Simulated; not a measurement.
How long does CCSD(T) take for CH7BFNSi?

CH7BFNSi (SMILES NB(F)C[SiH3]) has 12 atoms, and is taken here as neutral and with spin multiplicity 1. A run at the CCSD(T)/def2-TZVPP level (264 basis functions) finished in 2.9 min, on 4 threads of an Arm Neoverse V1. Every run below took under five minutes.

Neighbour distances include: Si–C 1.88 Å, B–F 1.35 Å, B–N 1.40 Å, B–C 1.56 Å. Single points, computed with an electronic-structure code. Each run used 4 threads of an Arm Neoverse V1.

Method        Basis                       Energy (hartree)  Correlation energy (hartree)  HOMO–LUMO gap (eV)  Dipole (D)  Wall time  Notes
LDA           def2-TZVPP (264 functions)  −508.54648        –                             6.50                –           1.4 s
BLYP-D4       def2-TZVPP (264 functions)  −511.42491        –                             6.40                –           2.2 s
B97M-V        def2-TZVPP (264 functions)  −511.37502        –                             7.00                –           9.0 s
r²SCAN-D4     def2-TZVPP (264 functions)  −511.34089        –                             7.35                2.29        4.6 s      also forces
CAM-B3LYP-D4  def2-TZVPP (264 functions)  −511.40922        –                             10.90               –           3.4 s
HSE06-D4      def2-TZVPP (264 functions)  −511.09911        –                             7.91                –           3.2 s
PBE0-D4       def2-TZVPP (264 functions)  −511.11776        –                             8.69                –           2.9 s
B2PLYP        def2-TZVPP (264 functions)  −511.19835        –                             –                   –           5.5 s      9 frozen orbitals
MP2           def2-QZVPP (508 functions)  −510.62949        −0.92778                      –                   –           23 s       9 frozen orbitals
RPA@PBE       def2-TZVPP (264 functions)  −511.05261        −1.42792                      –                   –           5.5 s      9 frozen orbitals
CCSD(T)       def2-TZVPP (264 functions)  −510.62073        −0.93823                      –                   –           2.9 min    9 frozen orbitals

At the same numerical settings on the same kind of machine, B2PLYP/def2-TZVPP took about 4.1 times as long as LDA/def2-TZVPP, RPA@PBE/def2-TZVPP about 4.1 times and CCSD(T)/def2-TZVPP about 130 times. No ratio to LDA/def2-TZVPP is drawn for r²SCAN-D4/def2-TZVPP or MP2/def2-QZVPP, since the runs differ in settings.

The CCSD(T)/def2-TZVPP run was launched with:
    dft run in.yaml --threads 4 --pin off --events-out ev --progress --plain --max-ram 10444MiB

Each time is the wall time of a single run on a host shared with other jobs, which makes it rough. The program was a development build of December 2026, and later builds may differ in speed. Unless noted, its times include a search for a lower state from other starts. Results belong to these settings; their convergence is not shown here.
